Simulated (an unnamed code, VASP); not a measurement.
# What HSE06 cost for Al32N31

The system is a supercell of composition Al32N31 with a charge of +2 per cell. A run at the HSE06 level (63 atoms, 1×1×1 shifted k mesh) finished in 14 s in the unnamed code, on one NVIDIA GB200 GPU and 8 threads of an Arm Neoverse V2.

Cell: 63 atoms, edges of 8.755 Å, angles of 90°, 10.65 Å³ per atom. Single point with forces, populations and analysis of states, run with the unnamed code. Settings: plane waves to 420 eV with PAW; a 1×1×1 shifted k mesh; spin-polarised; symmetry off. HSE06 took 14 s on one NVIDIA GB200 GPU and 8 threads of an Arm Neoverse V2. Result: gap 1.82 eV, largest force 0.266 eV/Å, net moment 1.00 μB.

The cell is the same as above. Single point with forces, stress and populations, computed with VASP 6.6.1. Settings: plane waves to 520 eV with PAW (Al, N); a 1×1×1 shifted k mesh; spin-polarised; symmetry off. PBEsol result: largest force 0.067 eV/Å, net moment 1.00 μB.

The HSE06 run was launched with `dft run in.yaml --threads 8 --pin off --max-ram 118750MiB --runs-dir r --events-out ev --progress --plain --backend cuda --devices 0, --max-vram 170GiB`.

Times are wall-clock times, each measured once on a host shared with other jobs, which makes it rough. Other jobs may have used the GPU too. The unnamed code was a development build of December 2026, and later builds may differ in speed. With spin, its times can include a search for a lower state. Gaps lie between the cell's highest filled and lowest empty level on the k mesh. The 1×1×1 mesh is coarse, and a denser one would cost more. Results belong to these settings; their convergence is not shown here.
